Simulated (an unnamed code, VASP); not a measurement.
# Mg2TiN2 at 2 levels of theory: results, times and hardware

The system is a crystal of composition Mg2TiN2. A run at the r²SCAN level (5 atoms, 12×12×6 k mesh) needed 25 s in the unnamed code, on 1 thread of an Intel Xeon at 2.7 GHz.

Starting cell: 5 atoms, space group P3m1, edges of 3.160, 3.160 and 7.499 Å, angles of 90°, 90° and 120°, 12.97 Å³ per atom. Relaxation of cell and atoms, computed with VASP 6.6.1. Settings: plane waves to 600 eV with PAW (Mg, N, Ti_sv); a 12×12×6 k mesh; no spin polarisation; PBE. Result: relaxed volume 12.99 Å³/atom, gap 0.15 eV.

A busy host probably lengthened the run of PBE.

Another cell: 5 atoms, space group P3m1, edges of 3.160, 3.160 and 7.532 Å, angles of 90°, 90° and 120°, 13.03 Å³ per atom. Single point with forces and stress, computed with the unnamed code. Settings: plane waves to 500 eV with PAW; a 12×12×6 k mesh; no spin polarisation. r²SCAN took 25 s on 1 thread of an Intel Xeon at 2.7 GHz. Result: gap 0.04 eV, pressure −2.6 GPa, largest force 0.218 eV/Å.

The r²SCAN run was launched with `dft run input.yaml --threads 1 --pin off --max-ram 2560MiB --backend cpu --events-out ev --progress --plain --runs-dir out`.

Times are wall-clock times, each measured once on a host shared with other jobs, which makes it rough. The unnamed code was a development build of December 2026, and later builds may differ in speed. Gaps are read on the k mesh, which can miss the band edges. The results hold for the settings shown, and need not be converged.
